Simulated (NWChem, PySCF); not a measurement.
# What B2PLYP cost for CH4BrInO

CH4BrInO has 8 atoms, and is taken here as neutral and with spin multiplicity 1. A run at the B2PLYP/def2-SVP level (106 basis functions) needed 41 s in PySCF, on 1 thread of an Intel Xeon Platinum 8259CL (Cascade Lake).

Neighbour distances: In–O 1.96 Å, C–O 1.41 Å, In–H 1.69 Å, C–H 1.10 Å. No bond of normal length joins CH4InO and Br, which come within 4.31 Å. The geometry need not be a minimum. Single points, computed with PySCF 2.14.0. Each one ran with 1 thread of an Intel Xeon Platinum 8259CL (Cascade Lake).

| Method | Basis | Energy (hartree) | HOMO–LUMO gap (eV) | Dipole (D) | Wall time | Notes |
| --- | --- | --- | --- | --- | --- | --- |
| HF | 3-21G (79 functions) | −8389.13018 | 5.54 | 9.92 | 1.9 s |  |
| ωB97M-V | def2-SVP (106 functions) | −2879.27493 | 4.75 | 9.04 | 4.3 min | core potential |
| B2PLYP | def2-SVP (106 functions) | −2878.75361 | – | – | 41 s | 15 frozen orbitals; core potential |

No ratio to HF/3-21G is drawn for ωB97M-V/def2-SVP or B2PLYP/def2-SVP, since the runs differ in settings.

Another geometry was used too. Neighbour distances include: In–Br 2.47 Å, In–O 1.96 Å, C–O 1.41 Å, In–H 1.69 Å. Single point with forces, computed with NWChem 7.3.0. Settings: def2-TZVP (184 functions); core potential. SVWN5 result: energy −2875.34944 hartree, dipole 1.25 D.

The B2PLYP/def2-SVP run was launched with `OMP_NUM_THREADS=1 python job.py`.

Each time is the wall time of a single run on a host shared with other jobs, which makes it rough. The results hold for the settings shown, and need not be converged.
